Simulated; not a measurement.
# Timings for C4H3FN2S: r²SCAN, CCSD(T) and more

C4H3FN2S (SMILES Fc1nnccc1S) has 11 atoms, and is taken here as neutral and with spin multiplicity 1. A run at the CCSD(T)/def2-SVP level (131 basis functions) took 18 s, on 4 threads of an Arm Neoverse V2. Every run below took under a minute.

Neighbour distances include: C–S 1.76 Å, C–F 1.34 Å, N–N 1.34 Å, C–N 1.32 to 1.34 Å. Single points, run with an electronic-structure code. Each run used 4 threads of an Arm Neoverse V2.

| Method | Basis | Energy (hartree) | Correlation energy (hartree) | Wall time | Notes |
| --- | --- | --- | --- | --- | --- |
| MP2 | def2-TZVPP (301 functions) | −760.61535 | −1.43833 | 7.2 s | 12 frozen orbitals |
| CCSD(T) | def2-SVP (131 functions) | −759.84571 | −1.23092 | 18 s | 12 frozen orbitals |

No cost ratio is given, since the runs differ in settings.

Another geometry was used too. Neighbour distances include: C–S 1.75 Å, C–F 1.34 Å, N–N 1.30 Å, C–N 1.30 to 1.32 Å. Single point, computed with an electronic-structure code. Settings: def2-SVP (131 functions); no search from other starts. r²SCAN-D4 took 1.7 s on 4 threads of an Arm Neoverse V2. Result: energy −761.11437 hartree.

The CCSD(T)/def2-SVP run was launched with `dft run input.yaml --threads 4 --pin off --max-ram 7830MiB --events-out events.jsonl --progress --plain --runs-dir runs`.

Times are wall-clock times, each measured once on a host shared with other jobs, which makes it rough. The times of the program are those of a development build of December 2026. Unless noted, its times include a search for a lower state from other starts. Results belong to these settings; their convergence is not shown here.
